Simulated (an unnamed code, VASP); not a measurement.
# How long does HSE06 take for Zn31S33?

The system is a supercell of composition Zn31S33 with a charge of −1 per cell. A run at the HSE06 level (64 atoms, 1×1×1 shifted k mesh) finished in 62 s in the unnamed code, on one NVIDIA GB300 GPU and 8 threads of an Arm Neoverse V2.

Cell: 64 atoms, edges of 10.713 Å, angles of 90°, 19.21 Å³ per atom. Single point with forces, populations and analysis of states, computed with the unnamed code. Settings: plane waves to 420 eV with PAW; a 1×1×1 shifted k mesh; spin-polarised; symmetry off. HSE06 took 62 s on one NVIDIA GB300 GPU and 8 threads of an Arm Neoverse V2. Result: largest force 0.037 eV/Å.

At one k point in this cell, the results of HSE06 may be off.

The cell is the same as above. Single point with forces, stress and populations, run with VASP 6.6.1. Settings: plane waves to 400 eV with PAW (S, Zn); a 1×1×1 shifted k mesh; spin-polarised; symmetry off; PBEsol. Result: largest force 0.021 eV/Å, net moment 3.00 μB.

The HSE06 run was launched with `dft run in.yaml --threads 8 --pin off --max-ram 118750MiB --runs-dir r --events-out ev --progress --plain --backend cuda --devices 0,`.

Each time is the wall time of a single run on a host shared with other jobs, which makes it rough. Other jobs may have used the GPU too. The times of the unnamed code are those of a development build of December 2026. With spin, its times can include a search for a lower state. Results belong to these settings; their convergence is not shown here.
